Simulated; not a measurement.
# C2H4AlO at 2 levels of theory: results, times and hardware

C2H4AlO (SMILES C#[C][AlH2-][OH]) has 8 atoms, and is taken here with a charge of −1 and with spin multiplicity 3, which need not be its ground state. A run at the PBE0/def2-TZVPD level (193 basis functions) needed 3.5 min, on 2 threads of an Intel Xeon at 2.5 GHz (Skylake/Cascade Lake). Every run below took under five minutes.

Neighbour distances include: Al–O 1.80 Å, Al–C 2.01 Å, C–C 1.23 Å, Al–H 1.63 to 1.64 Å. Single point, run with an electronic-structure code. Settings: def2-TZVPD (193 functions); unrestricted. PBE0 took 3.5 min on 2 threads of an Intel Xeon at 2.5 GHz (Skylake/Cascade Lake). Result: energy −395.90184 hartree.

Another geometry was used too. Neighbour distances include: Al–O 1.68 Å, Al–C 2.03 Å, C–C 1.21 Å, Al–H 1.61 Å. Single point, run with an electronic-structure code. Settings: def2-SVPD (119 functions); unrestricted; no search from other starts. r²SCAN-D4 took 9.3 s on 2 threads of an Intel Xeon at 2.5 GHz (Skylake/Cascade Lake). Result: energy −395.82262 hartree.

The PBE0/def2-TZVPD run was launched with `dft run input.yaml --threads 2 --pin off --max-ram 4350MiB --events-out events.jsonl --progress --plain --runs-dir runs`.

Times are wall-clock times, each measured once on a host shared with other jobs, which makes it rough. The program was a development build of December 2026, and later builds may differ in speed. Unless noted, its times include a search for a lower state from other starts. Results belong to these settings; their convergence is not shown here.
